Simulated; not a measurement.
# The cost of calculations on CH7AlSi

CH7AlSi (SMILES C[SiH2][AlH2]) has 10 atoms, and is taken here as neutral and with spin multiplicity 1. A run at the CCSD(T)/def2-TZVPP level (213 basis functions) took 51 s, on 2 threads of an Arm Neoverse V1. Every run below took under a minute.

Neighbour distances include: Al–Si 2.46 Å, Si–C 1.89 Å, Si–H 1.49 Å, Al–H 1.59 Å. Single points, computed with an electronic-structure code. Hardware for each run: 2 threads of an Arm Neoverse V1.

| Method | Basis | Energy (hartree) | Correlation energy (hartree) | HOMO–LUMO gap (eV) | Dipole (D) | Wall time | Notes |
| --- | --- | --- | --- | --- | --- | --- | --- |
| LDA | def2-TZVPP (213 functions) | −571.59827 | – | 3.25 | – | 2.0 s |  |
| BLYP-D4 | def2-TZVPP (213 functions) | −574.22655 | – | 3.41 | – | 2.8 s |  |
| B97M-V | def2-TZVPP (213 functions) | −574.12359 | – | 3.75 | – | 13 s |  |
| r²SCAN-D4 | def2-TZVPP (213 functions) | −574.16483 | – | 3.90 | 0.83 | 6.0 s | also forces |
| HSE06-D4 | def2-TZVPP (213 functions) | −573.94471 | – | 4.48 | – | 3.7 s |  |
| PBE0-D4 | def2-TZVPP (213 functions) | −573.96115 | – | 5.24 | – | 3.5 s |  |
| ωB97X-V | def2-TZVPP (213 functions) | −574.15206 | – | 9.38 | – | 10 s |  |
| B2PLYP | def2-TZVPP (213 functions) | −573.96338 | – | – | – | 6.0 s | 11 frozen orbitals |
| MP2 | def2-QZVPP (407 functions) | −573.24530 | −0.41670 | – | – | 21 s | 11 frozen orbitals |
| RPA@PBE | def2-TZVPP (213 functions) | −573.52780 | −0.75787 | – | – | 5.5 s | 11 frozen orbitals |
| CCSD(T) | def2-TZVPP (213 functions) | −573.26965 | −0.45910 | – | – | 51 s | 11 frozen orbitals |

With matching settings and hardware, B2PLYP/def2-TZVPP took about 3.0 times as long as LDA/def2-TZVPP, RPA@PBE/def2-TZVPP about 2.7 times and CCSD(T)/def2-TZVPP about 25 times. No ratio to LDA/def2-TZVPP is drawn for r²SCAN-D4/def2-TZVPP or MP2/def2-QZVPP, since the runs differ in settings.

The CCSD(T)/def2-TZVPP run was launched with `dft run in.yaml --threads 2 --pin off --events-out ev --progress --plain --max-ram 4352MiB`.

Times are wall-clock times, each measured once on a host shared with other jobs, which makes it rough. The times of the program are those of a development build of December 2026. Unless noted, its times include a search for a lower state from other starts. The results hold for the settings shown, and need not be converged.
